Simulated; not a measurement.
# GaSi62: results and run times by method

The system is a supercell of composition GaSi62. A run at the HSE06 level (63 atoms, 1×1×1 shifted k mesh) needed 90 s, on one NVIDIA H100 GPU and 2 threads of an AMD EPYC 7R13 (Zen 3). Every run below took under five minutes.

Cell: 63 atoms, edges of 10.866 Å, angles of 90°, 20.36 Å³ per atom. Single points with forces, populations and analysis of states, run with an electronic-structure code. Settings: a 1×1×1 shifted k mesh; spin-polarised; symmetry off. Each one ran with one NVIDIA H100 GPU and 2 threads of an AMD EPYC 7R13 (Zen 3).

| Method | Basis | Gap (eV) | Largest force (eV/Å) | Net moment (μB) | Wall time |
| --- | --- | --- | --- | --- | --- |
| LDA | PAW, 420 eV | 0.18 | 0.111 | 1.00 | 16 s |
| PBE | PAW, 420 eV | 0.25 | 0.067 | 1.00 | 16 s |
| r²SCAN | PAW, 500 eV | 0.40 | 0.256 | 1.00 | 24 s |
| HSE06 | PAW, 420 eV | – | 0.269 | – | 90 s |

No ratio to PBE is drawn for r²SCAN or HSE06, because of different settings or searches for a lower state. At one k point in this cell, the results of HSE06 may be off.

The HSE06 run was launched with `dft run in.yaml --threads 2 --pin off --max-ram 30400MiB --runs-dir r --events-out ev --progress --plain --backend cuda --devices 0, --max-vram 18GiB`.

Each time is the wall time of a single run on a shared host, where other jobs can slow it. Other jobs may have used the GPU too. The program was a development build of December 2026, and later builds may differ in speed. With spin, its times can include a search for a lower state. Gaps lie between the cell's highest filled and lowest empty level on the k mesh. Results belong to these settings; their convergence is not shown here.
